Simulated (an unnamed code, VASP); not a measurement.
# MgZnO2 at 8 levels of theory: results, times and hardware

The system is a crystal of composition MgZnO2. A run at the G₀W₀@PBE level (4 atoms, 4×4×4 k mesh) finished in 5.2 min in VASP, with 1 MPI rank on an AMD EPYC 9R14 (Zen 4).

Cell: 4 atoms, space group P3m1, edges of 3.306, 3.306 and 5.209 Å, angles of 90°, 90° and 120°, 12.32 Å³ per atom. Single points, run with VASP 6.6.1. Settings: no spin polarisation.

| Method | Basis | k mesh | Gap (eV) | Pressure (GPa) | Largest force (eV/Å) | Wall time | Hardware | Notes |
| --- | --- | --- | --- | --- | --- | --- | --- | --- |
| PBE | PAW (Mg, O, Zn), 600 eV | 5×5×3 | 1.70 | −0.6 | 0.071 | 12 s | 1 MPI rank, AMD EPYC 7R13 (Zen 3) | also forces and stress |
| r²SCAN | PAW (Mg, O, Zn), 660 eV | 9×9×5 | 2.20 | −5.5 | 0.053 | 3.8 min | 1 MPI rank, Intel Xeon Platinum 8375C (Ice Lake) | also forces and stress |
| PBE0 | PAW (Mg, O, Zn), 520 eV | 6×6×4 | 4.07 | −4.5 | 0.057 | 18 min | 4 MPI ranks, Intel Xeon Platinum 8375C (Ice Lake) | also forces and stress |
| G₀W₀@LDA | PAW (Mg_GW, O_GW, Zn_GW), 450 eV | 4×4×4 | 3.50 | – | – | 5.2 min | 1 MPI rank, AMD EPYC 9R14 (Zen 4) | 124 bands; screening to 100 eV; PRECFOCK = Fast |
| G₀W₀@PBE | PAW (Mg_GW, O_GW, Zn_GW), 450 eV | 4×4×4 | 3.42 | – | – | 5.2 min | 1 MPI rank, AMD EPYC 9R14 (Zen 4) | 124 bands; screening to 100 eV; PRECFOCK = Fast |
| evGW₀@PBE | PAW (Mg_GW, O_GW, Zn_GW), 450 eV | 4×4×4 | 3.90 | – | – | 31 min | 1 MPI rank, AMD EPYC 7R43 (Zen 3) | 124 bands; screening to 100 eV; 4 iterations; PRECFOCK = Fast |

No ratio to PBE is drawn for the higher levels, since the runs differ in hardware and settings. The 3.50 eV of G₀W₀@LDA is a quasiparticle gap; its starting point has 1.65 eV. The times of r²SCAN and PBE0 include a first step with PBE, which took 63 s and 7.6 s. Of the 31 min for evGW₀@PBE, the GW step itself took 29 min. A busy host probably lengthened the run of evGW₀@PBE.

The cell is the same as above. Single points with forces and stress, computed with the unnamed code. Settings: no spin polarisation.

| Method | Basis | k mesh | Gap (eV) | Pressure (GPa) | Largest force (eV/Å) | Notes |
| --- | --- | --- | --- | --- | --- | --- |
| PBE | PAW, 420 eV | 6×6×4 | 1.72 | −0.7 | 0.033 |  |
| r²SCAN | PAW, 500 eV | 9×9×5 | 2.21 | −5.4 | 0.119 | also bands on a path and band characters |
| PBE0 | PAW, 420 eV | 6×6×4 | 4.09 | −4.8 | 0.099 | also bands on a path |

No ratio to PBE is drawn for r²SCAN or PBE0, since the runs differ in hardware and settings. From PBE to PBE0 the gap goes from 1.72 to 4.09 eV.

Starting cell: 4 atoms, space group P3m1, edges of 3.299, 3.299 and 5.204 Å, angles of 90°, 90° and 120°, 12.26 Å³ per atom. Relaxations of cell and atoms, computed with the unnamed code. Settings: a 12×12×4 k mesh; no spin polarisation. Each run used 2 threads of an Arm Neoverse V2.

| Method | Basis | Relaxed volume (Å³/atom) | Gap (eV) |
| --- | --- | --- | --- |
| PBEsol | PAW, 420 eV | 11.83 | 1.70 |
| r²SCAN | PAW, 500 eV | 11.81 | 2.31 |

Starting cell: 4 atoms, space group P3m1, edges of 3.261, 3.261 and 5.129 Å, angles of 90°, 90° and 120°, 11.81 Å³ per atom. Relaxation of cell and atoms, computed with the unnamed code. Settings: plane waves to 420 eV with PAW; a 6×6×4 k mesh; no spin polarisation. HSE06 result: relaxed volume 11.87 Å³/atom, gap 3.52 eV.

Each step of the G₀W₀@PBE run was launched with `mpirun -np 1 vasp_std > vasp.out`.

Each time is the wall time of a single run on a host shared with other jobs, which makes it rough. The unnamed code was a development build of December 2026. Gaps are read on the k mesh, which can miss the band edges. The results hold for the settings shown, and need not be converged.
